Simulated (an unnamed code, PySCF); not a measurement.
# C3H7Al: results and run times by method

C3H7Al (SMILES C=C[CH2][AlH2]) has 11 atoms, and is taken here as neutral and with spin multiplicity 1. A TDDFT calculation at the PBE0/def2-SVPD level (140 basis functions) finished in 6.7 s in PySCF, on 1 thread of an Arm Neoverse V1.

Neighbour distances: Al–C 2.01 Å, C–C 1.33 to 1.49 Å, Al–H 1.55 Å, C–H 1.08 to 1.10 Å. TDDFT calculation with polarisability, run with PySCF 2.14.0 (with in-house routines). Settings: def2-SVPD (140 functions); density fitting; continuum solvent, chloroform. PBE0 (1 singlet) took 6.7 s on 1 thread of an Arm Neoverse V1. Result: lowest singlet excitation 4.14 eV, HOMO–LUMO gap 5.35 eV.

Neighbour distances at the start: Al–C 1.95 Å, C–C 1.27 to 1.49 Å, Al–H 1.59 to 1.67 Å, C–H 1.09 to 1.16 Å. Geometry optimisation, run with the unnamed code. Settings: def2-SVP (95 functions), HF. Result: energy −359.39657 hartree, dipole 0.84 D.

Each time is the wall time of a single run on a shared host, where other jobs can slow it. The results hold for the settings shown, and need not be converged.
